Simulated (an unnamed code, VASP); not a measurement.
# Li2SiS3 at 2 levels of theory: results, times and hardware

The system is a crystal of composition Li2SiS3. A relaxation of cell and atoms at the r²SCAN+rVV10 level (6 atoms, 6×6×8 k mesh) needed 32 s in the unnamed code, on 2 threads of an AMD EPYC 9R45 (Zen 5).

Starting cell: 6 atoms, space group Cmmm, edges of 6.363, 6.363 and 3.325 Å, angles of 90°, 90° and 134.2°, 16.09 Å³ per atom. Relaxation of cell and atoms, computed with the unnamed code. Settings: plane waves to 500 eV with PAW; a 6×6×8 k mesh; no spin polarisation. r²SCAN+rVV10 took 32 s on 2 threads of an AMD EPYC 9R45 (Zen 5). Result: relaxed volume 16.27 Å³/atom, no gap.

The cell is the same as at the start above. Single point with forces and stress, run with VASP 6.6.1. Settings: plane waves to 750 eV with PAW (Li_sv, S, Si); a 4×4×6 k mesh; no spin polarisation; PBEsol. Result: no gap, pressure 0.0 GPa.

The r²SCAN+rVV10 run was launched with `dft run input.yaml --threads 2 --pin off --max-ram 2211MiB --backend cpu --events-out ev --progress --plain --runs-dir out`.

Times are wall-clock times, each measured once on a host shared with other jobs, which makes it rough. The times of the unnamed code are those of a development build of December 2026. Results belong to these settings; their convergence is not shown here.
